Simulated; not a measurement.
# What LDA and CCSD(T) cost for C2H6NOP

C2H6NOP (SMILES COC=NP) has 11 atoms, and is taken here as neutral and with spin multiplicity 1. A run at the CCSD(T)/def2-TZVPP level (250 basis functions) needed 3.1 min, on 4 threads of an Arm Neoverse V1.

Neighbour distances include: P–N 1.73 Å, C–O 1.33 to 1.42 Å, C–N 1.26 Å, P–H 1.42 Å. Single points, run with an electronic-structure code. Each one ran with 4 threads of an Arm Neoverse V1.

| Method | Basis | Energy (hartree) | Correlation energy (hartree) | HOMO–LUMO gap (eV) | Dipole (D) | Wall time | Notes |
| --- | --- | --- | --- | --- | --- | --- | --- |
| LDA | def2-TZVPP (250 functions) | −548.23777 | – | 4.27 | – | 1.3 s |  |
| BLYP-D4 | def2-TZVPP (250 functions) | −551.17269 | – | 4.40 | – | 2.1 s |  |
| B97M-V | def2-TZVPP (250 functions) | −551.10232 | – | 5.05 | – | 10 s |  |
| r²SCAN-D4 | def2-TZVPP (250 functions) | −551.08070 | – | 4.83 | 1.35 | 5.5 s | also forces |
| HSE06-D4 | def2-TZVPP (250 functions) | −550.83923 | – | 5.91 | – | 3.3 s |  |
| PBE0-D4 | def2-TZVPP (250 functions) | −550.85738 | – | 6.70 | – | 2.8 s |  |
| r²SCAN0-D4 | def2-TZVPP (250 functions) | −551.04654 | – | 6.99 | – | 5.5 s |  |
| PBE-QIDH | def2-TZVPP (250 functions) | −550.73208 | – | – | – | 6.0 s | 9 frozen orbitals |
| MP2 | def2-QZVPP (478 functions) | −550.35908 | −0.98610 | – | – | 25 s | 9 frozen orbitals |
| RPA@PBE | def2-TZVPP (250 functions) | −550.79218 | −1.50443 | – | – | 6.0 s | 9 frozen orbitals |
| CCSD(T) | def2-TZVPP (250 functions) | −550.35416 | −1.00107 | – | – | 3.1 min | 9 frozen orbitals |

At the same numerical settings on the same kind of machine, PBE-QIDH/def2-TZVPP took about 4.6 times as long as LDA/def2-TZVPP, RPA@PBE/def2-TZVPP about 4.6 times and CCSD(T)/def2-TZVPP about 140 times. No ratio to LDA/def2-TZVPP is drawn for r²SCAN-D4/def2-TZVPP or MP2/def2-QZVPP, since the runs differ in settings.

The CCSD(T)/def2-TZVPP run was launched with `dft run in.yaml --threads 4 --pin off --events-out ev --progress --plain --max-ram 10444MiB`.

Times are wall-clock times, each measured once on a shared host, where other jobs can slow it. The times of the program are those of a development build of December 2026. Unless noted, its times include a search for a lower state from other starts. The results hold for the settings shown, and need not be converged.
